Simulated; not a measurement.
# How long does r²SCAN take for ZnBSnSiH3?

ZnBSnSiH3 (SMILES B[Si]#[Sn][ZnH]) has 7 atoms, and is taken here as neutral and with spin multiplicity 1. A run at the r²SCAN-D4/def2-SVP level (104 basis functions) took 2.4 s, on 2 threads of an Arm Neoverse V2. Every run below took under ten seconds.

Neighbour distances include: Zn–Sn 2.59 Å, Sn–Si 2.39 Å, B–Si 1.89 Å, Zn–H 1.61 Å. Single points, run with an electronic-structure code. Hardware for each run: 2 threads of an Arm Neoverse V2.

| Method | Basis | Energy (hartree) | HOMO–LUMO gap (eV) | Wall time | Notes |
| --- | --- | --- | --- | --- | --- |
| r²SCAN-D4 | def2-SVP (104 functions) | −2309.42381 | 1.79 | 2.4 s | no search from other starts; core potential |
| HF | STO-3G (62 functions) | −8032.11591 | – | 8.1 s |  |

No ratio is drawn from the two times, since the runs differ in settings.

The r²SCAN-D4/def2-SVP run was launched with `dft run input.yaml --threads 2 --pin off --max-ram 4350MiB --events-out events.jsonl --progress --plain --runs-dir runs`.

Each time is the wall time of a single run on a host shared with other jobs, which makes it rough. The program was a development build of December 2026, and later builds may differ in speed. Unless noted, its times include a search for a lower state from other starts. The results hold for the settings shown, and need not be converged.
